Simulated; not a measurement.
# How long does RPA@PBE take for Mn3?

Mn3 has 3 atoms, and is taken here with a charge of +1 and with spin multiplicity 13, which need not be its ground state. A run at the RPA@PBE/def2-TZVP level (135 basis functions) finished in 4.2 s, on 4 threads of an Arm Neoverse V2, building on an earlier run. Every run below took under a minute.

Neighbour distances: Mn–Mn 2.53 Å. Single points, run with an electronic-structure code. Settings: def2-TZVP (135 functions); unrestricted; no search from other starts; started from an earlier run. Each run used 4 threads of an Arm Neoverse V2.

| Method | Energy (hartree) | Correlation energy (hartree) | Wall time | Notes |
| --- | --- | --- | --- | --- |
| LDA | −3445.66892 | – | 2.6 s |  |
| PBE-D4 | −3452.04057 | – | 2.7 s |  |
| r²SCAN-D4 | −3452.66885 | – | 6.5 s |  |
| B3LYP-D4 | −3452.80474 | – | 6.0 s |  |
| HSE06-D4 | −3452.05438 | – | 4.5 s |  |
| ωB97M-V | −3452.49173 | – | 21 s |  |
| RPA@PBE | −3450.75486 | −1.90537 | 4.2 s | 15 frozen orbitals |

No ratio to PBE-D4 is drawn for the higher levels, because of a start from an earlier run. ⟨S²⟩ of the unrestricted determinant reaches 43.22, against 42.00 for a pure spin state.

The RPA@PBE run was launched with `dft run in.yaml --threads 4 --pin off --events-out ev --progress --plain --max-ram 3916MiB`.

Each time is the wall time of a single run on a host shared with other jobs, which makes it rough. The times of the program are those of a development build of December 2026. Results belong to these settings; their convergence is not shown here.
